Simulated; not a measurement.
# C3H9OPSi: results and run times by method

C3H9OPSi (SMILES C=CCO[SiH2]P) has 15 atoms, and is taken here as neutral and with spin multiplicity 1. A run at the CCSD(T)/def2-SVP level (137 basis functions) needed 13 s, on 4 threads of an Arm Neoverse V2.

Neighbour distances include: Si–P 2.27 Å, Si–O 1.66 Å, C–O 1.40 Å, C–C 1.33 to 1.49 Å. Single points, run with an electronic-structure code. Hardware for each run: 4 threads of an Arm Neoverse V2.
- MP2 (def2-TZVPP, 334 functions; 14 frozen orbitals): 6.0 s; energy −824.49903 hartree, correlation energy −1.00970 hartree
- CCSD(T) (def2-SVP, 137 functions; 14 frozen orbitals): 13 s; energy −823.95327 hartree, correlation energy −0.91220 hartree

No cost ratio is given, since the runs differ in settings.

Another geometry was used too. Neighbour distances include: Si–P 2.25 Å, Si–O 1.62 Å, C–O 1.40 Å, C–C 1.32 to 1.50 Å. Single point, run with an electronic-structure code. Settings: def2-SVP (137 functions); no search from other starts. r²SCAN-D4 took 1.4 s on 4 threads of an Arm Neoverse V2. Result: energy −825.28938 hartree.

The CCSD(T)/def2-SVP run was launched with `dft run input.yaml --threads 4 --pin off --max-ram 7830MiB --events-out events.jsonl --progress --plain --runs-dir runs`.

Each time is the wall time of a single run on a shared host, where other jobs can slow it. The times of the program are those of a development build of December 2026. Unless noted, its times include a search for a lower state from other starts. The results hold for the settings shown, and need not be converged.
